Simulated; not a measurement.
Timings for GaH3O3: PBE, CCSD(T) and more

GaH3O3 has 7 atoms, and is taken here with a charge of +1 and with spin multiplicity 2. A run at the CCSD(T)/def2-TZVPP level (183 basis functions) needed 8.0 s, on one NVIDIA H100 GPU and 2 threads of an AMD EPYC 7R13 (Zen 3). Every run below took under five minutes.

Neighbour distances: Ga–O 1.77 Å, O–H 0.96 Å. Single points, run with an electronic-structure code. Settings: unrestricted.

Method     Basis                       Energy (hartree)  Correlation energy (hartree)  Wall time  Hardware                                            Notes
PBE-D4     def2-TZVPP (183 functions)  −2151.61811       –                             20 s       2 threads, AMD EPYC 7R13 (Zen 3)
r²SCAN-D4  def2-TZVPP (183 functions)  −2152.01769       –                             34 s       2 threads, AMD EPYC 7R13 (Zen 3)
B3LYP-D4   def2-TZVPP (183 functions)  −2152.17781       –                             21 s       2 threads, AMD EPYC 7R13 (Zen 3)
PBE0-D4    def2-TZVPP (183 functions)  −2151.62787       –                             22 s       2 threads, AMD EPYC 7R13 (Zen 3)
ωB97M-V    def2-TZVPP (183 functions)  −2151.93360       –                             85 s       2 threads, AMD EPYC 7R13 (Zen 3)
B2PLYP     def2-TZVPP (183 functions)  −2151.60063       –                             32 s       2 threads, AMD EPYC 7R13 (Zen 3)                    12 frozen orbitals
MP2        def2-QZVPP (350 functions)  −2150.64966       −1.18995                      15 s       1 × NVIDIA H100 + 2 threads, AMD EPYC 7R13 (Zen 3)  12 frozen orbitals
CCSD(T)    def2-TZVPP (183 functions)  −2150.34013       −0.93245                      8.0 s      1 × NVIDIA H100 + 2 threads, AMD EPYC 7R13 (Zen 3)  12 frozen orbitals

No ratio to PBE-D4/def2-TZVPP is drawn for the higher levels, because of different hardware or settings or searches for a lower state.

The CCSD(T)/def2-TZVPP run was launched with:
    dft run in.yaml --threads 2 --pin off --events-out ev --progress --plain --max-ram 32768MiB --backend cuda --devices 0, --max-vram 18GiB

Each time is the wall time of a single run on a host shared with other jobs, which makes it rough. Other jobs may have used the GPU too. The program was a development build of December 2026, and later builds may differ in speed. Unless noted, its times include a search for a lower state from other starts. Results belong to these settings; their convergence is not shown here.
